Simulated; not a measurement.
CH7AlSiTe: results and run times by method

CH7AlSiTe (SMILES [CH3][AlH][Te][SiH3]) has 11 atoms, and is taken here as neutral and with spin multiplicity 1. A run at the CCSD(T)/def2-TZVPP level (263 basis functions) needed 4.3 min, on 4 threads of an Arm Neoverse V1.

Neighbour distances include: Si–Te 2.49 Å, Al–Te 2.53 Å, Al–C 1.95 Å, Si–H 1.48 to 1.49 Å. Single points, computed with an electronic-structure code. Settings: core potential. Each run used 4 threads of an Arm Neoverse V1.

Method     Basis                       Energy (hartree)  Correlation energy (hartree)  HOMO–LUMO gap (eV)  Dipole (D)  Wall time  Notes
PBE-D4     def2-TZVPP (263 functions)  −841.99567        –                             3.70                1.26        3.3 s      also forces
r²SCAN-D4  def2-TZVPP (263 functions)  −842.37696        –                             4.21                1.38        6.5 s      also forces
B3LYP-D4   def2-TZVPP (263 functions)  −842.50736        –                             4.99                1.32        8.0 s      also forces
PBE0-D4    def2-TZVPP (263 functions)  −842.07967        –                             5.38                –           5.5 s
ωB97X-V    def2-TZVPP (263 functions)  −842.23801        –                             9.34                –           12 s
B2PLYP     def2-TZVPP (263 functions)  −841.89075        –                             –                   –           8.5 s      15 frozen orbitals
MP2        def2-QZVPP (489 functions)  −840.95085        −1.04106                      –                   –           40 s       15 frozen orbitals
CCSD(T)    def2-TZVPP (263 functions)  −840.79334        −0.90298                      –                   –           4.3 min    15 frozen orbitals

On like hardware and at like settings, r²SCAN-D4/def2-TZVPP took about 2.0 times as long as PBE-D4/def2-TZVPP, and B3LYP-D4/def2-TZVPP about 2.5 times. No ratio to PBE-D4/def2-TZVPP is drawn for the other higher levels, since the runs differ in settings.

The CCSD(T)/def2-TZVPP run was launched with:
    dft run in.yaml --threads 4 --pin off --events-out ev --progress --plain --max-ram 10444MiB

Each time is the wall time of a single run on a host shared with other jobs, which makes it rough. The times of the program are those of a development build of December 2026. Unless noted, its times include a search for a lower state from other starts. Results belong to these settings; their convergence is not shown here.
